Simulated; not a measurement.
SiH2TeF at 6 levels of theory: results, times and hardware

SiH2TeF has 5 atoms, and is taken here with a charge of +1 and with spin multiplicity 1. A run at the CCSD(T)/def2-TZVPP level (151 basis functions) finished in 35 s, on 2 threads of an Arm Neoverse V1.

Neighbour distances: Si–Te 2.63 Å, Te–F 1.87 Å, Te–H 1.67 Å, Si–H 1.54 Å. Single points, run with an electronic-structure code. Settings: def2-TZVPP (151 functions); core potential. Each one ran with 2 threads of an Arm Neoverse V1.

Method     Energy (hartree)  Correlation energy (hartree)  HOMO–LUMO gap (eV)  Wall time  Notes
PBE-D4     −658.03087        –                             –                   1.6 s
r²SCAN-D4  −658.30361        –                             –                   3.4 s
B3LYP-D4   −658.38915        –                             –                   2.1 s
PBE0-D4    −658.06410        –                             4.23                2.2 s
ωB97M-V    −658.19462        –                             –                   7.0 s
CCSD(T)    −657.08996        −0.83091                      –                   35 s       10 frozen orbitals

At the same numerical settings on the same kind of machine, r²SCAN-D4 took about 2.2 times as long as PBE-D4, ωB97M-V about 4.5 times and CCSD(T) about 23 times.

The CCSD(T) run was launched with:
    dft run in.yaml --threads 2 --pin off --events-out ev --progress --plain --max-ram 4352MiB

Times are wall-clock times, each measured once on a host shared with other jobs, which makes it rough. The times of the program are those of a development build of December 2026. Unless noted, its times include a search for a lower state from other starts. The results hold for the settings shown, and need not be converged.
